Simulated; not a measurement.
# What HF and r²SCAN cost for GaH4SeO2

GaH4SeO2 has 8 atoms, and is taken here with a charge of +1 and with spin multiplicity 1. A run at the r²SCAN-D4/def2-SVP level (112 basis functions) finished in 3.9 s, on 2 threads of an Arm Neoverse N1.

Neighbour distances: Se–O 1.79 to 2.31 Å, Ga–O 1.99 Å, Se–H 1.44 to 1.45 Å, O–H 0.96 Å. Single points, run with an electronic-structure code. Each run used 2 threads of an Arm Neoverse N1.
- r²SCAN-D4 (def2-SVP, 112 functions; no search from other starts): 3.9 s; energy −4478.23765 hartree
- HF (STO-3G, 50 functions): 2.2 s; energy −4424.09228 hartree

No ratio is drawn from the two times, since the runs differ in settings.

The r²SCAN-D4/def2-SVP run was launched with `dft run input.yaml --threads 2 --pin off --max-ram 4350MiB --events-out events.jsonl --progress --plain --runs-dir runs`.

Each time is the wall time of a single run on a shared host, where other jobs can slow it. The program was a development build of December 2026, and later builds may differ in speed. Unless noted, its times include a search for a lower state from other starts. The results hold for the settings shown, and need not be converged.
